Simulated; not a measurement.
# How long does CCSD(T) take for C5H3N3O?

C5H3N3O (SMILES N#Cc1cnc(C=O)[nH]1) has 12 atoms, and is taken here as neutral and with spin multiplicity 1. A run at the CCSD(T)/def2-SVP level (141 basis functions) finished in 41 s, on 4 threads of an Arm Neoverse V1. Every run below took under a minute.

Neighbour distances include: C–O 1.21 Å, C–N 1.16 to 1.37 Å, C–C 1.40 to 1.47 Å, N–H 1.02 Å. Single points, computed with an electronic-structure code. Each one ran with 4 threads of an Arm Neoverse V1.

| Method | Basis | Energy (hartree) | Correlation energy (hartree) | HOMO–LUMO gap (eV) | Dipole (D) | Wall time | Notes |
| --- | --- | --- | --- | --- | --- | --- | --- |
| PBE0 | def2-SVPD (207 functions) | −431.01033 | – | 5.10 | 1.47 | 6.0 s | also forces |
| MP2 | def2-TZVPP (321 functions) | −431.01484 | −1.57960 | – | – | 11 s | 9 frozen orbitals |
| CCSD(T) | def2-SVP (141 functions) | −430.31234 | −1.36969 | – | – | 41 s | 9 frozen orbitals |

No ratio to PBE0/def2-SVPD is drawn for MP2/def2-TZVPP or CCSD(T)/def2-SVP, since the runs differ in settings.

Another geometry was used too. Neighbour distances include: C–O 1.21 Å, C–N 1.15 to 1.36 Å, C–C 1.39 to 1.45 Å, N–H 1.01 Å. Single point, computed with an electronic-structure code. Settings: def2-SVP (141 functions); no search from other starts. r²SCAN-D4 took 3.6 s on 2 threads of an Arm Neoverse V2. Result: energy −431.23736 hartree, HOMO–LUMO gap 3.48 eV.

The CCSD(T)/def2-SVP run was launched with `dft run input.yaml --threads 4 --pin off --max-ram 7830MiB --events-out events.jsonl --progress --plain --runs-dir runs`.

Times are wall-clock times, each measured once on a shared host, where other jobs can slow it. The times of the program are those of a development build of December 2026. Unless noted, its times include a search for a lower state from other starts. The results hold for the settings shown, and need not be converged.
